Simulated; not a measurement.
# Timings for C4H14Si2: HF and r²SCAN

C4H14Si2 (SMILES CC[SiH2]C(C)[SiH3]) has 20 atoms, and is taken here as neutral and with spin multiplicity 1. A run at the r²SCAN-D4/def2-SVP level (162 basis functions) finished in 2.7 s, on 4 threads of an Arm Neoverse V1. Every run below took under ten seconds.

Neighbour distances: Si–C 1.90 to 1.91 Å, C–C 1.52 to 1.53 Å, Si–H 1.46 to 1.47 Å, C–H 1.09 to 1.10 Å. Single points, run with an electronic-structure code. Hardware for each run: 4 threads of an Arm Neoverse V1.

| Method | Basis | Energy (hartree) | Wall time | Notes |
| --- | --- | --- | --- | --- |
| r²SCAN-D4 | def2-SVP (162 functions) | −739.38348 | 2.7 s | no search from other starts |
| HF | STO-3G (52 functions) | −729.03077 | 0.24 s |  |

No ratio is drawn from the two times, since the runs differ in settings.

The r²SCAN-D4/def2-SVP run was launched with `dft run input.yaml --threads 4 --pin off --max-ram 7830MiB --events-out events.jsonl --progress --plain --runs-dir runs`.

Times are wall-clock times, each measured once on a host shared with other jobs, which makes it rough. The times of the program are those of a development build of December 2026. Unless noted, its times include a search for a lower state from other starts. Results belong to these settings; their convergence is not shown here.
